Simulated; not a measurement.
# Timings for Ga2As3: PBE, MP2 and more

Ga2As3 has 5 atoms, and is taken here with a charge of −1 and with spin multiplicity 5, which need not be its ground state. A run at the MP2/def2-TZVPD level (270 basis functions) finished in 38 s, on 4 threads of an Arm Neoverse V2, building on an earlier run. Every run below took under a minute.

Neighbour distances: As–As 2.38 Å, Ga–As 2.47 to 2.68 Å, Ga–Ga 2.70 Å. Single points, computed with an electronic-structure code. Settings: unrestricted; no search from other starts. Hardware for each run: 4 threads of an Arm Neoverse V2.

| Method | Basis | Energy (hartree) | Correlation energy (hartree) | Wall time | Notes |
| --- | --- | --- | --- | --- | --- |
| PBE-D4 | def2-TZVPD (270 functions) | −10555.90708 | – | 13 s | started from an earlier run |
| r²SCAN-D4 | def2-TZVPD (270 functions) | −10557.43128 | – | 33 s | started from an earlier run |
| HF | def2-TZVPD (270 functions) | −10549.20675 | – | 31 s | started from an earlier run |
| B3LYP-D4 | 6-31G (135 functions) | −10555.90672 | – | 8.0 s |  |
| PBE0-D4 | def2-TZVPD (270 functions) | −10556.16303 | – | 27 s | started from an earlier run |
| r²SCAN0-D4 | def2-TZVPD (270 functions) | −10557.33594 | – | 44 s | started from an earlier run |
| MP2 | def2-TZVPD (270 functions) | −10550.39867 | −1.19192 | 38 s | 45 frozen orbitals; started from an earlier run |

No ratio to PBE-D4/def2-TZVPD is drawn for the higher levels, because of different settings or a start from an earlier run. The highest filled level lies above zero in at least one run, where the extra charge is then held only by the finite basis.

The MP2/def2-TZVPD run was launched with `dft run in.yaml --threads 4 --pin off --events-out ev --progress --plain --max-ram 4787MiB`.

Each time is the wall time of a single run on a shared host, where other jobs can slow it. The program was a development build of December 2026, and later builds may differ in speed. Results belong to these settings; their convergence is not shown here.
